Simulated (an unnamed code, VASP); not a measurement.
TiP: results and run times by method

The system is a crystal of composition TiP. A relaxation of cell and atoms at the PBE0 level (2 atoms, 5×5×3 k mesh) needed 4.8 min in the unnamed code, on 2 threads of an Arm Neoverse V1.

Starting cell: 2 atoms, space group C2/m, edges of 2.891, 2.891 and 4.693 Å, angles of 108.3°, 108.3° and 83.7°, 17.68 Å³ per atom. Relaxations of cell and atoms, computed with the unnamed code. Settings: plane waves to 420 eV with PAW; no spin polarisation.

Method   k mesh   Relaxed volume (Å³/atom)  Gap (eV)  Wall time  Hardware                                                 Notes
RPBE-D4  10×10×6  14.97                     none      2.0 min    2 threads, Intel Xeon at 2.5 GHz (Skylake/Cascade Lake)  also fields on a grid
HF       5×5×3    18.09                     none      6.0 min    1 × NVIDIA H100 + 2 threads, AMD EPYC 7R13 (Zen 3)
PBE0     5×5×3    15.14                     none      4.8 min    2 threads, Arm Neoverse V1

No ratio to RPBE-D4 is drawn for PBE0, since the runs differ in hardware and settings.

The cell is the same as at the start above. Single points with forces and stress, run with VASP 6.6.1. Settings: no spin polarisation.

Method   Basis                   k mesh   Gap (eV)  Pressure (GPa)  Hardware
PBE      PAW (P, Ti_sv), 500 eV  10×10×6  none      −2.6            1 MPI rank, Intel Xeon (Emerald Rapids)
r²SCANh  PAW (P, Ti_sv), 440 eV  5×5×3    none      −4.5            1 MPI rank, AMD EPYC (Zen 5)

The PBE0 run was launched with:
    dft run input.yaml --threads 2 --pin off --max-ram 5632MiB --backend cpu --events-out ev --progress --plain --runs-dir out

Each time is the wall time of a single run on a host shared with other jobs, which makes it rough. Other jobs may have used the GPU too. The unnamed code was a development build of December 2026, and later builds may differ in speed. The 5×5×3 mesh is coarse, and a denser one would cost more. Results belong to these settings; their convergence is not shown here.
